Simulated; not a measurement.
# What PBE and PBE0 cost for Hf32HO64

The system is a supercell of composition Hf32HO64. A run at the PBE0 level (97 atoms, 1×1×1 shifted k mesh) took 3.2 min, on one NVIDIA H100 GPU and 4 threads of an AMD EPYC 7R13 (Zen 3). Every run below took under five minutes.

Cell: 97 atoms, edges of 10.192, 10.353 and 10.541 Å, angles of 90°, 99.6° and 90°, 11.31 Å³ per atom. Single points with forces, populations and analysis of states, computed with an electronic-structure code. Settings: a 1×1×1 shifted k mesh; spin-polarised; symmetry off. Each run used one NVIDIA H100 GPU and 4 threads of an AMD EPYC 7R13 (Zen 3).
- PBE (plane waves to 420 eV with PAW): 11 s; gap 1.44 eV, largest force 0.100 eV/Å, net moment 1.00 μB
- r²SCAN (plane waves to 500 eV with PAW): 18 s; gap 2.26 eV, largest force 0.167 eV/Å, net moment 1.00 μB
- PBE0 (plane waves to 420 eV with PAW): 3.2 min; gap 3.81 eV, largest force 0.224 eV/Å, net moment 1.00 μB

No ratio to PBE is drawn for r²SCAN or PBE0, because of different settings or searches for a lower state. The gap is 2.37 eV wider with PBE0 than with PBE.

The PBE0 run was launched with `dft run in.yaml --threads 4 --pin off --max-ram 42750MiB --runs-dir r --events-out ev --progress --plain --backend cuda --devices 0, --max-vram 37GiB`.

Each time is the wall time of a single run on a shared host, where other jobs can slow it. Other jobs may have used the GPU too. The times of the program are those of a development build of December 2026. With spin, its times can include a search for a lower state. Gaps lie between the cell's highest filled and lowest empty level on the k mesh. The results hold for the settings shown, and need not be converged.
